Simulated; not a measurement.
# What PBE and CCSDT(Q) cost for CH3Ga

CH3Ga has 5 atoms, and is taken here with a charge of +1 and with spin multiplicity 4, which need not be its ground state. A run at the CCSDT(Q)/cc-pVTZ level (115 basis functions) took 22 s, on one NVIDIA H100 GPU and 2 threads of an AMD EPYC 7R13 (Zen 3). Every run below took under a minute.

Neighbour distances: Ga–C 1.91 Å, Ga–H 1.56 to 1.57 Å, C–H 1.09 Å. Single points, computed with an electronic-structure code. Settings: cc-pVTZ (115 functions); unrestricted.

| Method | Energy (hartree) | Correlation energy (hartree) | Wall time | Hardware | Notes |
| --- | --- | --- | --- | --- | --- |
| PBE | −1963.89938 | – | 4.6 s | 1 × NVIDIA H100 + 2 threads, AMD EPYC 7R13 (Zen 3) |  |
| r²SCAN | −1964.21964 | – | 4.0 s | 1 × NVIDIA H100 + 2 threads, AMD EPYC 7R13 (Zen 3) |  |
| HF | −1962.41697 | – | 8.0 s | 1 thread, AMD EPYC 7R13 (Zen 3) |  |
| B3LYP | −1964.30239 | – | 2.0 s | 1 × NVIDIA H100 + 2 threads, AMD EPYC 7R13 (Zen 3) |  |
| PBE0 | −1963.94457 | – | 2.2 s | 1 × NVIDIA H100 + 2 threads, AMD EPYC 7R13 (Zen 3) |  |
| ωB97M-V | −1964.10905 | – | 6.0 s | 1 × NVIDIA H100 + 2 threads, AMD EPYC 7R13 (Zen 3) |  |
| B2PLYP | −1963.79077 | – | 1.9 s | 1 × NVIDIA H100 + 2 threads, AMD EPYC 7R13 (Zen 3) | 15 frozen orbitals |
| RPA@PBE | −1962.74894 | −0.37488 | 2.8 s | 1 × NVIDIA H100 + 2 threads, AMD EPYC 7R13 (Zen 3) | 15 frozen orbitals |
| CCSD(T) | −1962.61756 | −0.20057 | 7.5 s | 1 × NVIDIA H100 + 2 threads, AMD EPYC 7R13 (Zen 3) | 15 frozen orbitals |
| CCSDT(Q) | −1962.61914 | −0.20214 | 22 s | 1 × NVIDIA H100 + 2 threads, AMD EPYC 7R13 (Zen 3) | 15 frozen orbitals |

No ratio to PBE is drawn for the higher levels, because of searches for a lower state. CCSDT(Q) lies 1.58 millihartree below CCSD(T).

The CCSDT(Q) run was launched with `dft run in.yaml --threads 2 --pin off --events-out ev --progress --plain --max-ram 16896MiB --backend cuda --devices 0, --max-vram 18GiB`.

Each time is the wall time of a single run on a shared host, where other jobs can slow it. Other jobs may have used the GPU too. The times of the program are those of a development build of December 2026. Unless noted, its times include a search for a lower state from other starts. The results hold for the settings shown, and need not be converged.
